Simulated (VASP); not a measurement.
# How long does r²SCAN take for W2NO2?

The system is a slab of composition W2NO2. A run at the r²SCAN level (5 atoms, 15×15×1 k mesh) took 18 min in VASP, with 1 MPI rank on an Intel Xeon.

Cell: 5 atoms, edges of 2.857, 2.857 and 34.000 Å, angles of 90°, 90° and 120°. Single points with forces, stress and fields on a grid, computed with VASP 6.6.1. Settings: a 15×15×1 k mesh; no spin polarisation.
- PBE-D3(BJ) (plane waves to 520 eV with PAW (N, O, W_sv)): 3.4 min with 1 MPI rank on an AMD EPYC 9R45 (Zen 5); no gap, largest force 0.191 eV/Å
- r²SCAN (plane waves to 580 eV with PAW (N, O, W_sv)): 18 min with 1 MPI rank on an Intel Xeon; no gap, largest force 0.244 eV/Å

No cost ratio is given, since the runs differ in hardware and settings. The time of r²SCAN includes a first step with PBE, which took 4.1 min.

Each step of the r²SCAN run was launched with `mpirun -np 1 vasp_std > vasp.out`.

Times are wall-clock times, each measured once on a host shared with other jobs, which makes it rough. Results belong to these settings; their convergence is not shown here.
